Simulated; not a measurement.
# The cost of calculations on CH5ClFSi2

CH5ClFSi2 (SMILES F[SiH](Cl)C[SiH2+]) has 10 atoms, and is taken here with a charge of +1 and with spin multiplicity 1. A run at the r²SCAN-D4/def2-SVP level (107 basis functions) needed 1.2 s, on 2 threads of an Intel Xeon 6975P-C (Granite Rapids).

Neighbour distances include: Si–Cl 1.97 Å, Si–F 1.62 Å, Si–C 1.86 to 1.98 Å, Si–H 1.44 to 1.46 Å. Single points, computed with an electronic-structure code. Each run used 2 threads of an Intel Xeon 6975P-C (Granite Rapids).
- r²SCAN-D4 (def2-SVP, 107 functions; no search from other starts): 1.2 s; energy −1179.35872 hartree, HOMO–LUMO gap 3.41 eV
- HF (STO-3G, 42 functions): 0.16 s; energy −1164.01183 hartree

No ratio is drawn from the two times, since the runs differ in settings.

The r²SCAN-D4/def2-SVP run was launched with `dft run input.yaml --threads 2 --pin off --max-ram 4350MiB --events-out events.jsonl --progress --plain --runs-dir runs`.

Times are wall-clock times, each measured once on a host shared with other jobs, which makes it rough. The program was a development build of December 2026, and later builds may differ in speed. Unless noted, its times include a search for a lower state from other starts. The results hold for the settings shown, and need not be converged.
